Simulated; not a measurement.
# CH4ClF2NOW: results and run times by method

CH4ClF2NOW (SMILES C[N]=[W]([OH])([F])([F])[Cl]) has 11 atoms, and is taken here as neutral and with spin multiplicity 3, which need not be its ground state. A run at the ωB97X/def2-mTZVP level (170 basis functions) needed 15 s, on 4 threads of an Arm Neoverse V2. Every run below took under a minute.

Neighbour distances include: W–Cl 2.29 Å, W–F 1.86 to 1.92 Å, W–O 1.86 Å, W–N 1.74 Å. Single point with forces, run with an electronic-structure code. Settings: def2-mTZVP (170 functions); unrestricted; no search from other starts; core potential. ωB97X took 15 s on 4 threads of an Arm Neoverse V2. Result: energy −897.57662 hartree, dipole 7.48 D.

Another geometry was used too. Neighbour distances include: W–Cl 2.28 Å, W–F 1.89 to 1.92 Å, W–O 1.84 Å, W–N 1.78 Å. Single point, run with an electronic-structure code. Settings: def2-SVP (140 functions); unrestricted; no search from other starts; core potential. r²SCAN-D4 took 15 s on 2 threads of an Arm Neoverse V1. Result: energy −896.97488 hartree.

The ωB97X/def2-mTZVP run was launched with `dft run in.yaml --threads 4 --pin off --events-out ev --progress --plain --max-ram 11315MiB`.

Times are wall-clock times, each measured once on a shared host, where other jobs can slow it. The program was a development build of December 2026, and later builds may differ in speed. The results hold for the settings shown, and need not be converged.
